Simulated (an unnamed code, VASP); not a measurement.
The cost of calculations on GeSi3O8

The system is a periodic cell of composition GeSi3O8. A run at the HSE06 level (72 atoms, 1×1×1 k mesh) took 6.0 min in the unnamed code, on 7 threads of an Arm Neoverse V2.

Cell: 72 atoms, space group P1, edges of 9.929, 9.901 and 10.958 Å, angles of 90°, 90° and 120°, 12.96 Å³ per atom. Single points with forces, populations and analysis of states, run with the unnamed code. Settings: a 1×1×1 k mesh; no spin polarisation. Hardware for each run: 7 threads of an Arm Neoverse V2.

Method  Basis        Gap (eV)  Largest force (eV/Å)  Wall time
r²SCAN  PAW, 500 eV  5.63      0.250                 35 s
HSE06   PAW, 420 eV  6.86      0.368                 6.0 min

No ratio is drawn from the two times, since the runs differ in settings.

The cell is the same as above. Single points with forces and stress, computed with VASP 6.6.1. Settings: no spin polarisation. Each run used 1 MPI rank on an AMD EPYC (Zen 5).

Method  Basis                      k mesh         Gap (eV)  Pressure (GPa)  Largest force (eV/Å)  Notes
PBEsol  PAW (Ge_d, O, Si), 600 eV  1×1×1 shifted  5.67      0.1             0.120
r²SCAN  PAW (Ge_d, O, Si), 660 eV  1×1×1          5.59      −2.5            0.226                 also fields on a grid

The HSE06 run was launched with:
    dft run in.yaml --threads 7 --pin off --max-ram 13300MiB --runs-dir r --events-out ev --progress --plain

Each time is the wall time of a single run on a shared host, where other jobs can slow it. The times of the unnamed code are those of a development build of December 2026. Gaps are read on the k mesh, which can miss the band edges. The 1×1×1 mesh is coarse, and a denser one would cost more. Results belong to these settings; their convergence is not shown here.
